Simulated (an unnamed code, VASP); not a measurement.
# What PBE and HSE06 cost for Ti2Se4

The system is a slab of composition Ti2Se4. A run at the HSE06 level (6 atoms, 6×6×1 k mesh) finished in 23 min in VASP, with 4 MPI ranks on an Intel Xeon Platinum 8488C (Sapphire Rapids).

Cell: 6 atoms, edges of 3.481, 3.481 and 27.068 Å, angles of 90°, 90° and 120°. Single points with forces, stress, bands on a path and fields on a grid, run with VASP 6.6.1. Settings: plane waves to 520 eV with PAW (Se, Ti_sv); no spin polarisation. Each one ran with 4 MPI ranks on an Intel Xeon Platinum 8488C (Sapphire Rapids).

| Method | k mesh | Gap (eV) | Largest force (eV/Å) | Wall time | Notes |
| --- | --- | --- | --- | --- | --- |
| PBE-D3(BJ) | 12×12×1 | none | 0.003 | 2.7 min |  |
| r²SCAN | 12×12×1 | none | 0.320 | 14 min |  |
| HSE06 | 6×6×1 | none | 0.438 | 23 min | PRECFOCK = Fast |

No ratio to PBE-D3(BJ) is drawn for r²SCAN or HSE06, since the runs differ in settings. The time of HSE06 includes a first step with PBE, which took 38 s.

Another structure of this composition, at the start: 6 atoms, edges of 3.480, 3.480 and 38.105 Å, angles of 90°, 90° and 120°. Relaxations of the atoms and part of the cell, computed with the unnamed code. Settings: a 12×12×1 k mesh; no spin polarisation. Hardware for each run: 8 threads of an Intel Xeon at 2.7 GHz.

| Method | Basis | Gap (eV) |
| --- | --- | --- |
| PBE | PAW, 420 eV | none |
| r²SCAN-D3(BJ) | PAW, 500 eV | none |

Each step of the HSE06 run was launched with `mpirun -np 4 vasp_std > vasp.out`.

Times are wall-clock times, each measured once on a shared host, where other jobs can slow it. The unnamed code was a development build of December 2026. The results hold for the settings shown, and need not be converged.
